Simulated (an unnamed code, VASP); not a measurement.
What r²SCAN cost for MgRhF5

The system is a crystal of composition MgRhF5. A relaxation of cell and atoms at the r²SCAN+rVV10 level (7 atoms, 8×8×8 k mesh) finished in 51 s in the unnamed code, on 4 threads of an Arm Neoverse V1.

Starting cell: 7 atoms, space group Immm, edges of 5.411 Å, angles of 141.8°, 105.9° and 86.6°, 13.00 Å³ per atom. Relaxation of cell and atoms, run with the unnamed code. Settings: plane waves to 500 eV with PAW; an 8×8×8 k mesh; no spin polarisation. r²SCAN+rVV10 took 51 s on 4 threads of an Arm Neoverse V1. Result: relaxed volume 12.71 Å³/atom, gap 0.17 eV.

The cell is the same as at the start above. Single point with forces and stress, computed with VASP 6.6.1. Settings: plane waves to 600 eV with PAW (F, Mg, Rh_pv); an 8×8×8 k mesh; no spin polarisation; PBEsol. Result: no gap, pressure −0.4 GPa, largest force 0.058 eV/Å.

The r²SCAN+rVV10 run was launched with:
    dft run input.yaml --threads 4 --pin off --max-ram 4608MiB --backend cpu --events-out ev --progress --plain --runs-dir out

Times are wall-clock times, each measured once on a host shared with other jobs, which makes it rough. The unnamed code was a development build of December 2026, and later builds may differ in speed. Gaps are read on the k mesh, which can miss the band edges. Results belong to these settings; their convergence is not shown here.
